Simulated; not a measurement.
Timings for CH5BO3: PBE, CCSD(T) and more

CH5BO3 (SMILES BOC(O)O) has 10 atoms, and is taken here as neutral and with spin multiplicity 1. A run at the CCSD(T)/def2-TZVPP level (225 basis functions) finished in 29 s, on 4 threads of an Intel Xeon 6975P-C (Granite Rapids). Every run below took under a minute.

Neighbour distances include: C–O 1.36 to 1.42 Å, B–O 1.35 Å, O–H 0.96 to 0.97 Å, C–H 1.10 Å. Single points, run with an electronic-structure code. Each one ran with 4 threads of an Intel Xeon 6975P-C (Granite Rapids).

Method     Basis                       Energy (hartree)  Correlation energy (hartree)  HOMO–LUMO gap (eV)  Dipole (D)  Wall time  Notes
PBE-D4     def2-TZVPP (225 functions)  −291.46313        –                             5.55                1.21        1.2 s      also forces
r²SCAN-D4  def2-TZVPP (225 functions)  −291.64100        –                             6.27                1.22        1.7 s      also forces
PBE0-D4    def2-TZVPP (225 functions)  −291.47238        –                             8.10                –           1.2 s
ωB97M-V    def2-TZVPP (225 functions)  −291.69474        –                             12.36               1.24        3.8 s      also forces
ωB97X-V    def2-TZVPP (225 functions)  −291.69951        –                             12.76               –           2.6 s
B2PLYP     def2-TZVPP (225 functions)  −291.58650        –                             –                   –           2.3 s      5 frozen orbitals
MP2        def2-QZVPP (435 functions)  −291.28582        −1.05722                      –                   –           10 s       5 frozen orbitals
CCSD(T)    def2-TZVPP (225 functions)  −291.25744        −1.04258                      –                   –           29 s       5 frozen orbitals

On like hardware and at like settings, r²SCAN-D4/def2-TZVPP took about 1.4 times as long as PBE-D4/def2-TZVPP, and ωB97M-V/def2-TZVPP about 3.2 times. No ratio to PBE-D4/def2-TZVPP is drawn for the other higher levels, since the runs differ in settings.

The CCSD(T)/def2-TZVPP run was launched with:
    dft run in.yaml --threads 4 --pin off --events-out ev --progress --plain --max-ram 10444MiB

Each time is the wall time of a single run on a shared host, where other jobs can slow it. The times of the program are those of a development build of December 2026. Unless noted, its times include a search for a lower state from other starts. The results hold for the settings shown, and need not be converged.
